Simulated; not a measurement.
# What LDA and CCSD(T) cost for C2H6AlF3S

C2H6AlF3S (SMILES C[S+](C)[Al-]([F])([F])[F]) has 13 atoms, and is taken here as neutral and with spin multiplicity 1. A run at the CCSD(T)/def2-SVP level (136 basis functions) finished in 7.0 s, on 4 threads of an Intel Xeon 6975P-C (Granite Rapids). Every run below took under ten seconds.

Neighbour distances: Al–S 2.39 Å, C–S 1.80 Å, Al–F 1.65 to 1.66 Å, C–H 1.09 Å. Single points, computed with an electronic-structure code. Hardware for each run: 4 threads of an Intel Xeon 6975P-C (Granite Rapids).

| Method | Basis | Energy (hartree) | Correlation energy (hartree) | HOMO–LUMO gap (eV) | Dipole (D) | Wall time | Notes |
| --- | --- | --- | --- | --- | --- | --- | --- |
| LDA | def2-TZVPP (323 functions) | −1015.35208 | – | 6.03 | – | 1.4 s |  |
| BLYP-D4 | def2-TZVPP (323 functions) | −1020.38998 | – | 6.12 | – | 2.0 s |  |
| B97M-V | def2-TZVPP (323 functions) | −1020.16998 | – | 6.78 | – | 7.0 s |  |
| r²SCAN-D4 | def2-TZVPP (323 functions) | −1020.21879 | – | 6.70 | 6.00 | 4.5 s | also forces |
| BHLYP-D4 | def2-TZVPP (323 functions) | −1020.29525 | – | 10.68 | – | 3.3 s |  |
| HSE06-D4 | def2-TZVPP (323 functions) | −1019.77487 | – | 7.68 | – | 3.6 s |  |
| PBE0-D4 | def2-TZVPP (323 functions) | −1019.80616 | – | 8.46 | – | 3.4 s |  |
| B2PLYP | def2-TZVPP (323 functions) | −1019.96641 | – | – | – | 6.0 s | 15 frozen orbitals |
| MP2 | def2-TZVPP (323 functions) | −1018.82645 | −1.36853 | – | – | 4.2 s | 15 frozen orbitals |
| RPA@PBE | def2-TZVPP (323 functions) | −1019.52118 | −2.14894 | – | – | 5.5 s | 15 frozen orbitals |
| CCSD(T) | def2-SVP (136 functions) | −1017.87384 | −1.11954 | – | – | 7.0 s | 15 frozen orbitals |

On like hardware and at like settings, B2PLYP/def2-TZVPP took about 4.3 times as long as LDA/def2-TZVPP, MP2/def2-TZVPP about 3.0 times and RPA@PBE/def2-TZVPP about 3.9 times. No ratio to LDA/def2-TZVPP is drawn for r²SCAN-D4/def2-TZVPP or CCSD(T)/def2-SVP, since the runs differ in settings.

The CCSD(T)/def2-SVP run was launched with `dft run in.yaml --threads 4 --pin off --events-out ev --progress --plain --max-ram 11315MiB`.

Each time is the wall time of a single run on a host shared with other jobs, which makes it rough. The times of the program are those of a development build of December 2026. Unless noted, its times include a search for a lower state from other starts. Results belong to these settings; their convergence is not shown here.
